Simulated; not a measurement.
# The cost of calculations on Ta2W4C3

The system is a crystal of composition Ta2W4C3. A relaxation of cell and atoms at the r²SCAN level (9 atoms, 8×12×12 k mesh) needed 9.6 min, on 2 threads of an Intel Xeon 6975P-C (Granite Rapids). Every run below took under ten minutes.

Starting cell: 9 atoms, space group C2/m, edges of 4.749, 5.317 and 5.317 Å, angles of 120°, 90° and 90°, 12.92 Å³ per atom. Relaxation of cell and atoms, computed with an electronic-structure code. Settings: plane waves to 500 eV with PAW; an 8×12×12 k mesh; no spin polarisation. r²SCAN took 9.6 min on 2 threads of an Intel Xeon 6975P-C (Granite Rapids). Result: relaxed volume 12.88 Å³/atom, no gap.

Starting cell: 9 atoms, space group C2/m, edges of 4.737, 5.290 and 5.290 Å, angles of 120°, 90° and 90°, 12.76 Å³ per atom. Relaxation of cell and atoms, run with an electronic-structure code. Settings: plane waves to 420 eV with PAW; an 8×12×12 k mesh; no spin polarisation. PBEsol took 5.4 min on 2 threads of an Arm Neoverse V2. Result: relaxed volume 12.72 Å³/atom, no gap.

The r²SCAN run was launched with `dft run input.yaml --threads 2 --pin off --max-ram 5120MiB --backend cpu --events-out ev --progress --plain --runs-dir out`.

Times are wall-clock times, each measured once on a host shared with other jobs, which makes it rough. The program was a development build of December 2026, and later builds may differ in speed. The results hold for the settings shown, and need not be converged.
